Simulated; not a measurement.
# SiH3O2Cl at 12 levels of theory: results, times and hardware

SiH3O2Cl has 7 atoms, and is taken here as neutral and with spin multiplicity 1. A run at the CCSD(T)/def2-TZVPP level (188 basis functions) took 64 s, on 2 threads of an Arm Neoverse V2. Every run below took under five minutes.

Neighbour distances: Si–Cl 2.07 Å, Si–O 1.52 to 1.93 Å, Si–H 1.47 Å, O–H 0.97 to 0.98 Å. Single points, run with an electronic-structure code. Hardware for each run: 2 threads of an Arm Neoverse V2.

| Method | Basis | Energy (hartree) | Correlation energy (hartree) | HOMO–LUMO gap (eV) | Wall time | Notes |
| --- | --- | --- | --- | --- | --- | --- |
| LDA | def2-TZVPP (188 functions) | −898.39742 | – | – | 1.3 s |  |
| PBE-D4 | def2-TZVPP (188 functions) | −901.63306 | – | – | 2.1 s |  |
| B97M-V | def2-TZVPP (188 functions) | −901.88248 | – | – | 9.5 s |  |
| r²SCAN-D4 | def2-TZVPP (188 functions) | −901.99702 | – | – | 4.7 s |  |
| HF | STO-3G (31 functions) | −889.57225 | – | – | 0.15 s |  |
| B3LYP-D4 | def2-TZVPP (188 functions) | −902.16791 | – | – | 3.2 s |  |
| PBE0-D4 | def2-TZVPP (188 functions) | −901.69206 | – | 7.24 | 3.2 s |  |
| ωB97M-V | def2-TZVPP (188 functions) | −902.03794 | – | – | 9.5 s |  |
| B2PLYP | def2-TZVPP (188 functions) | −901.78068 | – | – | 5.5 s | 12 frozen orbitals |
| MP2 | def2-QZVPP (344 functions) | −900.97987 | −0.87301 | – | 16 s | 12 frozen orbitals |
| RPA@PBE | def2-TZVPP (188 functions) | −901.28592 | −1.26517 | – | 5.5 s | 12 frozen orbitals |
| CCSD(T) | def2-TZVPP (188 functions) | −900.93629 | −0.85920 | – | 64 s | 12 frozen orbitals |

With matching settings and hardware, B2PLYP/def2-TZVPP took about 2.7 times as long as PBE-D4/def2-TZVPP, RPA@PBE/def2-TZVPP about 2.7 times and CCSD(T)/def2-TZVPP about 31 times. No ratio to PBE-D4/def2-TZVPP is drawn for MP2/def2-QZVPP, since the runs differ in settings.

The CCSD(T)/def2-TZVPP run was launched with `dft run in.yaml --threads 2 --pin off --events-out ev --progress --plain --max-ram 4352MiB`.

Times are wall-clock times, each measured once on a shared host, where other jobs can slow it. The program was a development build of December 2026, and later builds may differ in speed. Unless noted, its times include a search for a lower state from other starts. The results hold for the settings shown, and need not be converged.
